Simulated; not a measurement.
# Timings for SrIn3: PBE and r²SCAN

The system is a crystal of composition SrIn3. A run at the r²SCAN level (4 atoms, 8×8×8 k mesh) took 46 s, on 1 thread of an Intel Xeon Platinum 8175M (Skylake).

Cell: 4 atoms, space group Pm-3m, edges of 4.840 Å, angles of 90°, 28.34 Å³ per atom. Single points with forces and stress, run with an electronic-structure code. Settings: an 8×8×8 k mesh; no spin polarisation.
- PBE (plane waves to 420 eV with PAW; also analysis of states): 87 s on 1 thread of an Arm Neoverse V2; no gap, pressure 0.8 GPa
- r²SCAN (plane waves to 500 eV with PAW; also Bader charges and fields on a grid): 46 s on 1 thread of an Intel Xeon Platinum 8175M (Skylake); no gap, pressure −0.3 GPa

No cost ratio is given, since the runs differ in hardware and settings.

Starting cell: 4 atoms, space group Pm-3m, edges of 4.640 Å, angles of 90°, 24.97 Å³ per atom. Relaxation of cell and atoms, run with an electronic-structure code. Settings: plane waves to 500 eV with PAW; a 10×10×10 k mesh; no spin polarisation. r²SCAN took 86 s on 1 thread of a virtual AMD Turin (Zen 5). Result: relaxed volume 28.05 Å³/atom, no gap.

The r²SCAN (single point) run was launched with `dft run input.yaml --threads 1 --pin off --max-ram 2560MiB --backend cpu --events-out ev --progress --plain --runs-dir out`.

Times are wall-clock times, each measured once on a host shared with other jobs, which makes it rough. The program was a development build of December 2026, and later builds may differ in speed. Results belong to these settings; their convergence is not shown here.
